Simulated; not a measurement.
# How long does CCSD(T) take for C4Si?

C4Si has 5 atoms, and is taken here as neutral and with spin multiplicity 1. A run at the CCSD(T)/def2-TZVPP level (166 basis functions) took 5.5 s, on 4 threads of an Intel Xeon 6975P-C (Granite Rapids), building on an earlier run.

Neighbour distances: Si–C 1.97 to 2.12 Å, C–C 1.29 to 1.38 Å. Single points, computed with an electronic-structure code. Settings: no search from other starts; started from an earlier run. Each one ran with 4 threads of an Intel Xeon 6975P-C (Granite Rapids).

| Method | Basis | Energy (hartree) | Correlation energy (hartree) | HOMO–LUMO gap (eV) | Wall time | Notes |
| --- | --- | --- | --- | --- | --- | --- |
| LDA | def2-TZVP (161 functions) | −439.15864 | – | 2.49 | 0.35 s |  |
| BLYP-D4 | def2-TZVP (161 functions) | −441.68370 | – | 2.65 | 0.55 s |  |
| r²SCAN-D4 | def2-TZVP (161 functions) | −441.58904 | – | 3.04 | 0.90 s |  |
| PBE0-D4 | def2-TZVP (161 functions) | −441.39847 | – | 4.72 | 1.1 s |  |
| CCSD(T) | def2-TZVPP (166 functions) | −440.92364 | −0.73122 | – | 5.5 s | 9 frozen orbitals |

No ratio to LDA/def2-TZVP is drawn for r²SCAN-D4/def2-TZVP, PBE0-D4/def2-TZVP or CCSD(T)/def2-TZVPP, because of different settings or a start from an earlier run.

The CCSD(T)/def2-TZVPP run was launched with `dft run in.yaml --threads 4 --pin off --events-out ev --progress --plain --max-ram 4787MiB`.

Times are wall-clock times, each measured once on a host shared with other jobs, which makes it rough. The program was a development build of December 2026, and later builds may differ in speed. Results belong to these settings; their convergence is not shown here.
